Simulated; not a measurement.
How long does CCSD(T) take for CH6AlFSi?

CH6AlFSi (SMILES [F][AlH][CH2][SiH3]) has 10 atoms, and is taken here as neutral and with spin multiplicity 1. A run at the CCSD(T)/def2-TZVPP level (230 basis functions) needed 1.7 min, on 2 threads of an Arm Neoverse V1.

Neighbour distances include: Al–F 1.65 Å, Si–C 1.87 Å, Al–C 1.93 Å, Si–H 1.49 Å. Single points, run with an electronic-structure code. Hardware for each run: 2 threads of an Arm Neoverse V1.

Method     Basis                       Energy (hartree)  Correlation energy (hartree)  HOMO–LUMO gap (eV)  Dipole (D)  Wall time  Notes
BLYP-D4    def2-TZVPP (230 functions)  −673.61217        –                             5.20                –           2.9 s
revPBE-D4  def2-TZVPP (230 functions)  −673.48790        –                             5.30                –           2.9 s
B97M-V     def2-TZVPP (230 functions)  −673.47170        –                             5.71                –           13 s
r²SCAN-D4  def2-TZVPP (230 functions)  −673.51511        –                             5.84                1.76        7.0 s      also forces
HSE06-D4   def2-TZVPP (230 functions)  −673.23272        –                             6.48                –           4.3 s
PBE0-D4    def2-TZVPP (230 functions)  −673.25290        –                             7.25                –           3.9 s
ωB97X-V    def2-TZVPP (230 functions)  −673.50546        –                             11.49               –           12 s
PBE-QIDH   def2-TZVPP (230 functions)  −673.06118        –                             –                   –           7.5 s      12 frozen orbitals
MP2        def2-QZVPP (434 functions)  −672.52413        −0.68726                      –                   –           25 s       12 frozen orbitals
RPA@PBE    def2-TZVPP (230 functions)  −672.84980        −1.08926                      –                   –           6.5 s      12 frozen orbitals
CCSD(T)    def2-TZVPP (230 functions)  −672.51374        −0.70032                      –                   –           1.7 min    12 frozen orbitals

At the same numerical settings on the same kind of machine, PBE-QIDH/def2-TZVPP took about 2.6 times as long as BLYP-D4/def2-TZVPP, RPA@PBE/def2-TZVPP about 2.3 times and CCSD(T)/def2-TZVPP about 36 times. No ratio to BLYP-D4/def2-TZVPP is drawn for r²SCAN-D4/def2-TZVPP or MP2/def2-QZVPP, since the runs differ in settings.

The CCSD(T)/def2-TZVPP run was launched with:
    dft run in.yaml --threads 2 --pin off --events-out ev --progress --plain --max-ram 4352MiB

Times are wall-clock times, each measured once on a shared host, where other jobs can slow it. The program was a development build of December 2026, and later builds may differ in speed. Unless noted, its times include a search for a lower state from other starts. The results hold for the settings shown, and need not be converged.
